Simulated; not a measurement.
Timings for AlGeH5O2: HF and r²SCAN

AlGeH5O2 has 9 atoms, and is taken here as neutral and with spin multiplicity 1. A run at the r²SCAN-D4/def2-SVP level (103 basis functions) needed 1.9 s, on 2 threads of an Intel Xeon at 2.7 GHz.

Neighbour distances include: Ge–O 1.75 Å, Al–O 1.64 to 1.69 Å, Ge–H 1.71 Å, Al–H 1.51 Å. No bond of normal length joins AlGeH3O2, H and H, which come within 0.83 Å. Single points, computed with an electronic-structure code. Each one ran with 2 threads of an Intel Xeon at 2.7 GHz.

Method     Basis                     Energy (hartree)  Wall time  Notes
r²SCAN-D4  def2-SVP (103 functions)  −2472.36657       1.9 s      no search from other starts
HF         STO-3G (42 functions)     −2441.28951       0.30 s

No ratio is drawn from the two times, since the runs differ in settings.

The r²SCAN-D4/def2-SVP run was launched with:
    dft run input.yaml --threads 2 --pin off --max-ram 4350MiB --events-out events.jsonl --progress --plain --runs-dir runs

Times are wall-clock times, each measured once on a shared host, where other jobs can slow it. The times of the program are those of a development build of December 2026. Unless noted, its times include a search for a lower state from other starts. Results belong to these settings; their convergence is not shown here.
